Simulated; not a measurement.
MgBe at 12 levels of theory: results, times and hardware

MgBe has 2 atoms, and is taken here as neutral and with spin multiplicity 1. A run at the full CI/aug-cc-pVDZ level (50 basis functions) finished in 2.7 s, on 1 thread of an Arm Neoverse V1. Every run below took under a minute.

Neighbour distances: Mg–Be 2.71 Å. Single points, run with an electronic-structure code. Settings: aug-cc-pVDZ (50 functions). Each run used 1 thread of an Arm Neoverse V1.

Method    Energy (hartree)  Correlation energy (hartree)  HOMO–LUMO gap (eV)  Dipole (D)  Wall time  Notes
PBE       −214.57782        –                             –                   –           4.0 s      unrestricted
r²SCAN    −214.68816        –                             –                   0.53        26 s       unrestricted; also forces
HF        −214.16613        –                             6.18                –           0.15 s
B3LYP     −214.76229        –                             –                   –           3.2 s      unrestricted
HSE06     −214.59404        –                             –                   –           3.4 s      unrestricted
PBE0      −214.60046        –                             –                   –           0.78 s
B2PLYP    −214.59815        –                             –                   –           8.5 s      6 frozen orbitals; unrestricted
RPA@PBE   −214.30980        −0.15092                      –                   –           5.5 s      6 frozen orbitals; unrestricted
CCSD(T)   −214.25387        −0.08774                      –                   –           1.6 s      6 frozen orbitals; also forces
BCCD(T)   −214.25385        −0.08772                      –                   –           1.1 s      6 frozen orbitals
CCSDT(Q)  −214.25483        −0.08870                      –                   –           3.2 s      6 frozen orbitals
full CI   −214.25490        –                             –                   –           2.7 s      6 frozen orbitals

With matching settings and hardware, CCSDT(Q) took about 2.8 times as long as BCCD(T), and full CI about 2.4 times. ⟨S²⟩ of the unrestricted determinant reaches 0.26, against 0.00 for a pure spin state. CCSDT(Q) lies 0.96 millihartree below CCSD(T).

The full CI run was launched with:
    dft run in.yaml --threads 1 --pin off --events-out ev --progress --plain --max-ram 2393MiB

Times are wall-clock times, each measured once on a host shared with other jobs, which makes it rough. The program was a development build of December 2026, and later builds may differ in speed. Unless noted, its times include a search for a lower state from other starts. Results belong to these settings; their convergence is not shown here.
